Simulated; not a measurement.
# BSiH4OCl3 at 2 levels of theory: results, times and hardware

BSiH4OCl3 (SMILES [OH2+][BH2-][Si](Cl)(Cl)Cl) has 10 atoms, and is taken here as neutral and with spin multiplicity 1. A run at the r²SCAN-D4/def2-SVP level (120 basis functions) took 3.9 s, on 2 threads of an Intel Xeon Platinum 8175M (Skylake).

Neighbour distances include: Si–Cl 2.03 to 2.10 Å, B–Si 1.98 Å, B–O 1.64 Å, O–H 0.97 Å. Single points, run with an electronic-structure code. Each run used 2 threads of an Intel Xeon Platinum 8175M (Skylake).

| Method | Basis | Energy (hartree) | HOMO–LUMO gap (eV) | Wall time | Notes |
| --- | --- | --- | --- | --- | --- |
| r²SCAN-D4 | def2-SVP (120 functions) | −1771.96077 | 6.09 | 3.9 s | no search from other starts |
| HF | STO-3G (50 functions) | −1750.06541 | – | 0.71 s |  |

No ratio is drawn from the two times, since the runs differ in settings.

The r²SCAN-D4/def2-SVP run was launched with `dft run input.yaml --threads 2 --pin off --max-ram 5220MiB --events-out events.jsonl --progress --plain --runs-dir runs`.

Each time is the wall time of a single run on a host shared with other jobs, which makes it rough. The program was a development build of December 2026, and later builds may differ in speed. Unless noted, its times include a search for a lower state from other starts. The results hold for the settings shown, and need not be converged.
